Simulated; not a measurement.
# CH9BN2Si: results and run times by method

CH9BN2Si (SMILES CB[SiH](N)N) has 14 atoms, and is taken here as neutral and with spin multiplicity 1. A run at the CCSD(T)/def2-TZVPP level (292 basis functions) needed 3.6 min, on 4 threads of an Arm Neoverse V2.

Neighbour distances include: Si–N 1.72 to 1.73 Å, B–Si 2.02 Å, B–C 1.56 Å, Si–H 1.50 Å. Single points, computed with an electronic-structure code. Each one ran with 4 threads of an Arm Neoverse V2.

| Method | Basis | Energy (hartree) | Correlation energy (hartree) | HOMO–LUMO gap (eV) | Dipole (D) | Wall time | Notes |
| --- | --- | --- | --- | --- | --- | --- | --- |
| PBE-D4 | def2-TZVPP (292 functions) | −467.10519 | – | 2.86 | 1.02 | 2.5 s | also forces |
| r²SCAN-D4 | def2-TZVPP (292 functions) | −467.36000 | – | 3.41 | 1.02 | 4.3 s | also forces |
| PBE0-D4 | def2-TZVPP (292 functions) | −467.15914 | – | 5.06 | – | 2.8 s |  |
| ωB97M-V | def2-TZVPP (292 functions) | −467.37956 | – | 9.21 | 0.99 | 12 s | also forces |
| ωB97X-V | def2-TZVPP (292 functions) | −467.39421 | – | 9.60 | – | 8.0 s |  |
| B2PLYP | def2-TZVPP (292 functions) | −467.21445 | – | – | – | 5.5 s | 9 frozen orbitals |
| MP2 | def2-QZVPP (568 functions) | −466.65958 | −0.88813 | – | – | 24 s | 9 frozen orbitals |
| CCSD(T) | def2-TZVPP (292 functions) | −466.67084 | −0.91768 | – | – | 3.6 min | 9 frozen orbitals |

At the same numerical settings on the same kind of machine, r²SCAN-D4/def2-TZVPP took about 1.7 times as long as PBE-D4/def2-TZVPP, and ωB97M-V/def2-TZVPP about 4.5 times. No ratio to PBE-D4/def2-TZVPP is drawn for the other higher levels, since the runs differ in settings.

The CCSD(T)/def2-TZVPP run was launched with `dft run in.yaml --threads 4 --pin off --events-out ev --progress --plain --max-ram 10444MiB`.

Each time is the wall time of a single run on a shared host, where other jobs can slow it. The times of the program are those of a development build of December 2026. Unless noted, its times include a search for a lower state from other starts. The results hold for the settings shown, and need not be converged.
